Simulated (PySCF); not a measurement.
# What r²SCAN and B3LYP cost for CGdO3

CGdO3 has 5 atoms, and is taken here as neutral and with spin multiplicity 1. A run at the B3LYP level (87 basis functions) needed 3.0 s in PySCF, on 2 threads of an Arm Neoverse V2, building on an earlier run.

Neighbour distances: Gd–O 2.19 Å, Gd–C 2.65 Å, C–O 1.20 to 1.35 Å. Single points with forces, computed with PySCF 2.14.0. Settings: Gd lcecp-0-SVP with ECP54, O def2-SVP, C def2-SVP (87 functions); density fitting; 8 f electrons in the core, outside the multiplicity; started from an earlier run. Each one ran with 2 threads of an Arm Neoverse V2.

| Method | Energy (hartree) | HOMO–LUMO gap (eV) | Dipole (D) | Wall time |
| --- | --- | --- | --- | --- |
| r²SCAN | −293.44619 | 2.01 | 13.08 | 4.5 s |
| B3LYP | −293.56684 | 2.78 | 13.06 | 3.0 s |

No ratio is drawn from the two times, because of a start from an earlier run.

The B3LYP run was launched with `OMP_NUM_THREADS=2 python run.py`.

Each time is the wall time of a single run on a host shared with other jobs, which makes it rough. Results belong to these settings; their convergence is not shown here.
